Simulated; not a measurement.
C3H9MgNO at 2 levels of theory: results, times and hardware

C3H9MgNO has 15 atoms, and is taken here with a charge of −1 and with spin multiplicity 2. A run at the PBE0/def2-SVPD level (196 basis functions) needed 8.7 s, on 2 threads of an Arm Neoverse V1. Every run below took under ten seconds.

Neighbour distances include: Mg–O 1.78 Å, Mg–N 1.89 Å, C–O 1.38 Å, C–C 1.52 Å. Single point, computed with an electronic-structure code. Settings: def2-SVPD (196 functions); unrestricted; no search from other starts. PBE0 took 8.7 s on 2 threads of an Arm Neoverse V1. Result: energy −449.21080 hartree.

Another geometry was used too. Neighbour distances include: Mg–O 1.77 Å, Mg–N 1.88 Å, C–O 1.38 Å, C–C 1.52 Å. Single point with forces, run with an electronic-structure code. Settings: x2c-TZVPPall (313 functions); unrestricted. PBEsol-D4 took 8.0 s on 4 threads of an Intel Xeon Platinum 8488C (Sapphire Rapids). Result: energy −448.51500 hartree.

The PBE0/def2-SVPD run was launched with:
    dft run input.yaml --threads 2 --pin off --max-ram 6090MiB --events-out events.jsonl --progress --plain --runs-dir runs

Times are wall-clock times, each measured once on a host shared with other jobs, which makes it rough. The times of the program are those of a development build of December 2026. Unless noted, its times include a search for a lower state from other starts. The results hold for the settings shown, and need not be converged.
